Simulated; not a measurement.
# Zr32NO64 at 3 levels of theory: results, times and hardware

The system is a supercell of composition Zr32NO64 with a charge of +1 per cell. A run at the HSE06 level (97 atoms, 1×1×1 k mesh) needed 86 s, on 8 threads of an Intel Xeon 6975P-C (Granite Rapids), building on an earlier run. Every run below took under five minutes.

Cell: 97 atoms, edges of 10.241, 10.241 and 10.568 Å, angles of 90°, 11.43 Å³ per atom. Single points with forces, computed with an electronic-structure code. Settings: a 1×1×1 k mesh; no spin polarisation. Each run used 8 threads of an Intel Xeon 6975P-C (Granite Rapids).

| Method | Basis | Gap (eV) | Largest force (eV/Å) | Wall time | Notes |
| --- | --- | --- | --- | --- | --- |
| PBE | PAW (an earlier set), 420 eV | 3.30 | 0.025 | 3.1 s | started from an earlier run |
| r²SCAN | PAW (an earlier set), 500 eV | 3.72 | 0.174 | 11 s |  |
| HSE06 | PAW (an earlier set), 420 eV | 4.81 | 0.821 | 86 s | started from an earlier run; also populations and analysis of states |

No ratio to PBE is drawn for r²SCAN or HSE06, since the runs differ in settings. From PBE to HSE06 the gap goes from 3.30 to 4.81 eV.

The HSE06 run was launched with `dft run input.yaml --threads 8 --pin off --max-ram 19783MiB --backend cpu --events-out ev --progress --plain --runs-dir out`.

Each time is the wall time of a single run on a host shared with other jobs, which makes it rough. The times of the program are those of a development build of December 2026. Gaps lie between the cell's highest filled and lowest empty level on the k mesh. The results hold for the settings shown, and need not be converged.
